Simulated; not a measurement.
# The cost of calculations on C8H8

C8H8 has 16 atoms, and is taken here with a charge of +1 and with spin multiplicity 2. A run at the CCSD(T)/def2-TZVPP level (360 basis functions) needed 2.1 min, on one NVIDIA H100 GPU and 2 threads of an AMD EPYC 7R13 (Zen 3). Every run below took under five minutes.

Neighbour distances: C–C 1.21 to 1.51 Å, C–H 1.08 to 1.09 Å. Single points, run with an electronic-structure code. Settings: unrestricted. Hardware for each run: one NVIDIA H100 GPU and 2 threads of an AMD EPYC 7R13 (Zen 3).

| Method | Basis | Energy (hartree) | Correlation energy (hartree) | Wall time | Notes |
| --- | --- | --- | --- | --- | --- |
| PBE-D4 | def2-TZVPP (360 functions) | −308.93959 | – | 9.0 s |  |
| r²SCAN-D4 | def2-TZVPP (360 functions) | −309.15283 | – | 13 s |  |
| B3LYP-D4 | def2-TZVPP (360 functions) | −309.36178 | – | 9.0 s |  |
| PBE0-D4 | def2-TZVPP (360 functions) | −308.95983 | – | 6.5 s |  |
| ωB97M-V | def2-TZVPP (360 functions) | −309.18780 | – | 16 s |  |
| B2PLYP | def2-TZVPP (360 functions) | −309.04843 | – | 12 s | 8 frozen orbitals |
| MP2 | def2-QZVPP (696 functions) | −308.58996 | −1.27936 | 21 s | 8 frozen orbitals |
| CCSD(T) | def2-TZVPP (360 functions) | −308.62209 | −1.32436 | 2.1 min | 8 frozen orbitals |

No ratio to PBE-D4/def2-TZVPP is drawn for the higher levels, because of different settings or searches for a lower state. ⟨S²⟩ of the unrestricted determinant reaches 0.91, against 0.75 for a pure spin state.

The CCSD(T)/def2-TZVPP run was launched with `dft run in.yaml --threads 2 --pin off --events-out ev --progress --plain --max-ram 32768MiB --backend cuda --devices 0, --max-vram 18GiB`.

Times are wall-clock times, each measured once on a shared host, where other jobs can slow it. Other jobs may have used the GPU too. The program was a development build of December 2026, and later builds may differ in speed. Unless noted, its times include a search for a lower state from other starts. The results hold for the settings shown, and need not be converged.
